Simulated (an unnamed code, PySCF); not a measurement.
# C7H7Br: results and run times by method

C7H7Br (SMILES Cc1cccc(Br)c1) has 15 atoms, and is taken here as neutral and with spin multiplicity 1. A run at the CCSD(T)/def2-SVP level (165 basis functions) took 2.5 min in the unnamed code, on 2 threads of an Arm Neoverse V2.

Neighbour distances: C–Br 1.91 Å, C–C 1.40 to 1.51 Å, C–H 1.09 to 1.10 Å. Single points, run with the unnamed code. Each run used 2 threads of an Arm Neoverse V2.
- MP2 (def2-TZVPP, 363 functions; 16 frozen orbitals): 29 s; energy −2843.06371 hartree, correlation energy −1.39831 hartree
- CCSD(T) (def2-SVP, 165 functions; 16 frozen orbitals): 2.5 min; energy −2842.30775 hartree, correlation energy −1.24893 hartree

No cost ratio is given, since the runs differ in settings.

Another geometry was used too. Neighbour distances: C–Br 1.91 Å, C–C 1.38 to 1.50 Å, C–H 1.08 to 1.09 Å. TDDFT calculation with polarisability and fields on a grid, computed with PySCF 2.14.0 (with in-house routines). Settings: def2-SVPD (237 functions); density fitting; PBE0 (6 singlets and 2 triplets). Result: lowest singlet excitation 5.23 eV, HOMO–LUMO gap 6.45 eV.

Neighbour distances: C–Br 1.91 Å, C–C 1.38 to 1.50 Å, C–H 1.08 to 1.09 Å. Single point, run with the unnamed code. Settings: def2-SVP (165 functions); no search from other starts. r²SCAN-D4 took 5.4 s on 2 threads of an Arm Neoverse V2. Result: energy −2844.44401 hartree, HOMO–LUMO gap 4.97 eV.

The CCSD(T)/def2-SVP run was launched with `dft run input.yaml --threads 2 --pin off --max-ram 5220MiB --events-out events.jsonl --progress --plain --runs-dir runs`.

Each time is the wall time of a single run on a host shared with other jobs, which makes it rough. The times of the unnamed code are those of a development build of December 2026. Unless noted, its times include a search for a lower state from other starts. The results hold for the settings shown, and need not be converged.
